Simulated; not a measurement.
# How long does PBE0 take for CH2NaSi?

CH2NaSi (SMILES [CH]1[NaH][Si]1) has 5 atoms, and is taken here as neutral and with spin multiplicity 2. A geometry optimisation at the PBE0-D4/def2-TZVP level (112 basis functions) took 99 s, on 2 threads of an Intel Xeon Platinum 8259CL (Cascade Lake). Every run below took under five minutes.

Neighbour distances include: Na–Si 2.80 Å, Si–C 1.73 Å, Na–C 2.52 Å, Na–H 1.63 Å. Single points, run with an electronic-structure code. Settings: unrestricted. Hardware for each run: 1 thread of an Intel Xeon Platinum 8488C (Sapphire Rapids).

| Method | Basis | Energy (hartree) | Wall time | Notes |
| --- | --- | --- | --- | --- |
| r²SCAN-D4 | def2-SVP (57 functions) | −490.64234 | 2.5 s | no search from other starts |
| HF | STO-3G (25 functions) | −483.74342 | 0.81 s |  |

No cost ratio is given, since the runs differ in settings. ⟨S²⟩ of the unrestricted determinant reaches 1.50, against 0.75 for a pure spin state.

Neighbour distances at the start include: Na–Si 3.06 Å, Si–C 1.69 Å, Na–C 2.47 Å, Na–H 2.10 Å. Geometry optimisation, run with an electronic-structure code. Settings: def2-TZVP (112 functions); unrestricted. PBE0-D4 took 99 s on 2 threads of an Intel Xeon Platinum 8259CL (Cascade Lake). Result: energy −490.73821 hartree, dipole 7.06 D.

The PBE0-D4/def2-TZVP run was launched with `dft run in.yaml --threads 2 --pin off --events-out ev --progress --plain --max-ram 4352MiB`.

Each time is the wall time of a single run on a shared host, where other jobs can slow it. The times of the program are those of a development build of December 2026. Unless noted, its times include a search for a lower state from other starts. Results belong to these settings; their convergence is not shown here.
